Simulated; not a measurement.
Timings for MgNH6O6: PBE, PBE0 and more

MgNH6O6 has 14 atoms, and is taken here with a charge of +1 and with spin multiplicity 1. A geometry optimisation at the PBE0-D4/def2-TZVP level (285 basis functions) took 2.4 min, on 4 threads of an Arm Neoverse N1.

Neighbour distances at the start: Mg–O 2.04 to 2.07 Å, Mg–N 2.46 Å, N–O 1.19 to 1.31 Å, O–H 0.98 Å. Geometry optimisations, run with an electronic-structure code.

Method   Basis                      Energy (hartree)  Wall time  Hardware
PBE-D4   def2-SVP (146 functions)   −708.53948        26 s       4 threads, Intel Xeon at 2.5 GHz (Skylake/Cascade Lake)
HF       6-31G* (136 functions)     −706.52306        38 s       4 threads, Intel Xeon at 2.5 GHz (Skylake/Cascade Lake)
PBE0-D4  def2-TZVP (285 functions)  −709.20951        2.4 min    4 threads, Arm Neoverse N1

No ratio to PBE-D4/def2-SVP is drawn for PBE0-D4/def2-TZVP, since the runs differ in hardware and settings.

The PBE0-D4/def2-TZVP run was launched with:
    dft run input.yaml --threads 4 --pin off --max-ram 10240MiB --backend cpu --events-out ev --progress --plain --runs-dir out

Each time is the wall time of a single run on a host shared with other jobs, which makes it rough. The times of the program are those of a development build of December 2026. Unless noted, its times include a search for a lower state from other starts. Results belong to these settings; their convergence is not shown here.
